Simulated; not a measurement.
# How long does CCSD(T) take for KBNH3?

KBNH3 (SMILES N[BH][K]) has 6 atoms, and is taken here as neutral and with spin multiplicity 1. A run at the CCSD(T)/def2-TZVPP level (137 basis functions) needed 31 s, on 1 thread of an Arm Neoverse V1. Every run below took under a minute.

Neighbour distances: K–B 2.94 Å, B–N 1.40 Å, N–H 1.01 to 1.02 Å, B–H 1.23 Å. Single points, computed with an electronic-structure code. Hardware for each run: 1 thread of an Arm Neoverse V1.

| Method | Basis | Energy (hartree) | Correlation energy (hartree) | HOMO–LUMO gap (eV) | Dipole (D) | Wall time | Notes |
| --- | --- | --- | --- | --- | --- | --- | --- |
| PBE0 | def2-TZVPD (137 functions) | −681.06379 | – | 2.39 | 5.29 | 5.4 s | also forces |
| CCSD(T) | def2-TZVPP (137 functions) | −680.57699 | −0.54394 | – | – | 31 s | 7 frozen orbitals |

No ratio is drawn from the two times, since the runs differ in settings.

Another geometry was used too. Neighbour distances: K–B 2.71 Å, B–N 1.40 Å, N–H 1.01 Å, B–H 1.21 Å. Single point, computed with an electronic-structure code. Settings: def2-SVP (67 functions); no search from other starts. r²SCAN-D4 took 2.4 s on 1 thread of an Arm Neoverse V1. Result: energy −681.07240 hartree.

The CCSD(T)/def2-TZVPP run was launched with `dft run input.yaml --threads 1 --pin off --max-ram 2610MiB --events-out events.jsonl --progress --plain --runs-dir runs`.

Times are wall-clock times, each measured once on a host shared with other jobs, which makes it rough. The program was a development build of December 2026, and later builds may differ in speed. Unless noted, its times include a search for a lower state from other starts. The results hold for the settings shown, and need not be converged.
